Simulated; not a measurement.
# The cost of calculations on Cu2Se3

Cu2Se3 has 5 atoms, and is taken here as neutral and with spin multiplicity 3, which need not be its ground state. A run at the MP2/def2-TZVP level (234 basis functions) took 26 s, on 4 threads of an Arm Neoverse V2, building on an earlier run. Every run below took under a minute.

Neighbour distances: Se–Se 2.31 Å, Cu–Se 2.31 to 2.32 Å, Cu–Cu 2.44 Å. Single points, run with an electronic-structure code. Settings: unrestricted; no search from other starts. Hardware for each run: 4 threads of an Arm Neoverse V2.

| Method | Basis | Energy (hartree) | Correlation energy (hartree) | Wall time | Notes |
| --- | --- | --- | --- | --- | --- |
| BLYP-D4 | def2-TZVP (234 functions) | −10486.20118 | – | 14 s | started from an earlier run |
| PBE-D4 | def2-TZVP (234 functions) | −10484.32710 | – | 11 s | started from an earlier run |
| r²SCAN-D4 | def2-TZVP (234 functions) | −10485.82034 | – | 22 s | started from an earlier run |
| HF | STO-3G (90 functions) | −10361.80621 | – | 15 s |  |
| BHLYP-D4 | def2-TZVP (234 functions) | −10485.69938 | – | 24 s | started from an earlier run |
| PBE0-D4 | def2-TZVP (234 functions) | −10484.52859 | – | 22 s | started from an earlier run |
| MP2 | def2-TZVP (234 functions) | −10479.18618 | −1.65837 | 26 s | 45 frozen orbitals; started from an earlier run |

No ratio to PBE-D4/def2-TZVP is drawn for the higher levels, because of a start from an earlier run. ⟨S²⟩ of the unrestricted determinant reaches 3.87, against 2.00 for a pure spin state.

The MP2/def2-TZVP run was launched with `dft run in.yaml --threads 4 --pin off --events-out ev --progress --plain --max-ram 4787MiB`.

Times are wall-clock times, each measured once on a shared host, where other jobs can slow it. The times of the program are those of a development build of December 2026. Results belong to these settings; their convergence is not shown here.
